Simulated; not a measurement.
# BSiN2H7 at 2 levels of theory: results, times and hardware

BSiN2H7 (SMILES BN.N=[SiH2]) has 11 atoms, and is taken here as neutral and with spin multiplicity 1. A run at the r²SCAN-D4/def2-SVP level (95 basis functions) needed 1.7 s, on 2 threads of an Arm Neoverse V2. Every run below took under ten seconds.

Neighbour distances include: Si–N 1.61 Å, B–N 1.38 Å, Si–H 1.45 to 1.46 Å, N–H 1.01 Å. No bond of normal length joins BNH4 and SiNH3, which come within 2.86 Å. Single points, run with an electronic-structure code. Each run used 2 threads of an Arm Neoverse V2.
- r²SCAN-D4 (def2-SVP, 95 functions; no search from other starts): 1.7 s; energy −427.72632 hartree, HOMO–LUMO gap 4.15 eV
- HF (STO-3G, 31 functions): 0.16 s; energy −421.43792 hartree

No cost ratio is given, since the runs differ in settings.

The r²SCAN-D4/def2-SVP run was launched with `dft run input.yaml --threads 2 --pin off --max-ram 4350MiB --events-out events.jsonl --progress --plain --runs-dir runs`.

Times are wall-clock times, each measured once on a host shared with other jobs, which makes it rough. The program was a development build of December 2026, and later builds may differ in speed. Unless noted, its times include a search for a lower state from other starts. Results belong to these settings; their convergence is not shown here.
